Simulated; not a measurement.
# How long does CCSD(T) take for CH4NaSi?

CH4NaSi (SMILES C[SiH+][Na]) has 7 atoms, and is taken here with a charge of +1 and with spin multiplicity 1. A run at the CCSD(T)/def2-TZVPP level (161 basis functions) finished in 17 s, on 2 threads of an Arm Neoverse V2. Every run below took under a minute.

Neighbour distances: Na–Si 2.95 Å, Si–C 1.85 Å, Si–H 1.50 Å, C–H 1.09 to 1.10 Å. Single points, computed with an electronic-structure code. Settings: def2-TZVPP (161 functions). Each one ran with 2 threads of an Arm Neoverse V2.

| Method | Energy (hartree) | Correlation energy (hartree) | HOMO–LUMO gap (eV) | Wall time | Notes |
| --- | --- | --- | --- | --- | --- |
| PBE-D4 | −491.75486 | – | – | 1.6 s |  |
| r²SCAN-D4 | −491.99382 | – | – | 2.8 s |  |
| B3LYP-D4 | −492.12454 | – | – | 2.0 s |  |
| PBE0-D4 | −491.80660 | – | 4.23 | 1.8 s |  |
| ωB97M-V | −492.01569 | – | – | 7.5 s |  |
| CCSD(T) | −491.29302 | −0.49740 | – | 17 s | 7 frozen orbitals |

At the same numerical settings on the same kind of machine, r²SCAN-D4 took about 1.8 times as long as PBE-D4, ωB97M-V about 4.8 times and CCSD(T) about 11 times.

The CCSD(T) run was launched with `dft run in.yaml --threads 2 --pin off --events-out ev --progress --plain --max-ram 4352MiB`.

Times are wall-clock times, each measured once on a host shared with other jobs, which makes it rough. The program was a development build of December 2026, and later builds may differ in speed. Unless noted, its times include a search for a lower state from other starts. Results belong to these settings; their convergence is not shown here.
